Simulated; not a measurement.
# B18AsN17: results and run times by method

The system is a supercell of composition B18AsN17. A run at the HSE06 level (36 atoms, 1×1×1 shifted k mesh) took 15 s, on 8 threads of an AMD EPYC 7R43 (Zen 3), building on an earlier run.

Cell: 36 atoms, edges of 7.465, 7.465 and 6.495 Å, angles of 90°, 90° and 120°, 8.71 Å³ per atom. Single points with forces, run with an electronic-structure code. Settings: a 1×1×1 shifted k mesh; no spin polarisation.

| Method | Basis | Gap (eV) | Largest force (eV/Å) | Wall time | Hardware | Notes |
| --- | --- | --- | --- | --- | --- | --- |
| LDA | PAW (an earlier set), 420 eV | 3.17 | 0.256 | 2.7 s | 1 × NVIDIA H100 + 2 threads, AMD EPYC 7R13 (Zen 3) |  |
| PBE | PAW (an earlier set), 550 eV | 3.29 | 0.027 | 1.6 s | 1 × NVIDIA H100 + 2 threads, AMD EPYC 7R13 (Zen 3) |  |
| r²SCAN | PAW (an earlier set), 500 eV | 3.75 | 0.408 | 2.2 s | 1 × NVIDIA H100 + 2 threads, AMD EPYC 7R13 (Zen 3) |  |
| HSE06 | PAW (an earlier set), 420 eV | 4.44 | 0.376 | 15 s | 8 threads, AMD EPYC 7R43 (Zen 3) | started from an earlier run; also populations and analysis of states |
| HSE06 | PAW (an earlier set), 420 eV | 4.44 | 0.376 | 8.3 s | 1 × NVIDIA H100 + 2 threads, AMD EPYC 7R13 (Zen 3) | started from an earlier run; also populations and analysis of states |

No ratio to PBE is drawn for r²SCAN, HSE06 (CPU) or HSE06 (GPU), since the runs differ in hardware or settings. From LDA to HSE06 (CPU) the gap goes from 3.17 to 4.44 eV.

The HSE06 (CPU) run was launched with `dft run input.yaml --threads 8 --pin off --max-ram 18841MiB --backend cpu --events-out ev --progress --plain --runs-dir out`.

Times are wall-clock times, each measured once on a host shared with other jobs, which makes it rough. Other jobs may have used the GPU too. The program was a development build of December 2026, and later builds may differ in speed. Gaps lie between the cell's highest filled and lowest empty level on the k mesh. The 1×1×1 mesh is coarse, and a denser one would cost more. The results hold for the settings shown, and need not be converged.
